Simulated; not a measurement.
# What HF and r²SCAN cost for C2H7BMg

C2H7BMg (SMILES BC[CH2][MgH]) has 11 atoms, and is taken here as neutral and with spin multiplicity 1. A run at the r²SCAN-D4/def2-SVP level (95 basis functions) took 1.9 s, on 2 threads of an Arm Neoverse V1. Every run below took under ten seconds.

Neighbour distances include: Mg–C 2.10 Å, C–C 1.54 Å, B–C 1.56 Å, Mg–H 1.69 Å. Single points, computed with an electronic-structure code. Each one ran with 2 threads of an Arm Neoverse V1.

| Method | Basis | Energy (hartree) | Wall time | Notes |
| --- | --- | --- | --- | --- |
| r²SCAN-D4 | def2-SVP (95 functions) | −305.02725 | 1.9 s | no search from other starts |
| HF | STO-3G (31 functions) | −300.31040 | 0.14 s |  |

No cost ratio is given, since the runs differ in settings.

The r²SCAN-D4/def2-SVP run was launched with `dft run input.yaml --threads 2 --pin off --max-ram 4350MiB --events-out events.jsonl --progress --plain --runs-dir runs`.

Each time is the wall time of a single run on a host shared with other jobs, which makes it rough. The times of the program are those of a development build of December 2026. Unless noted, its times include a search for a lower state from other starts. Results belong to these settings; their convergence is not shown here.
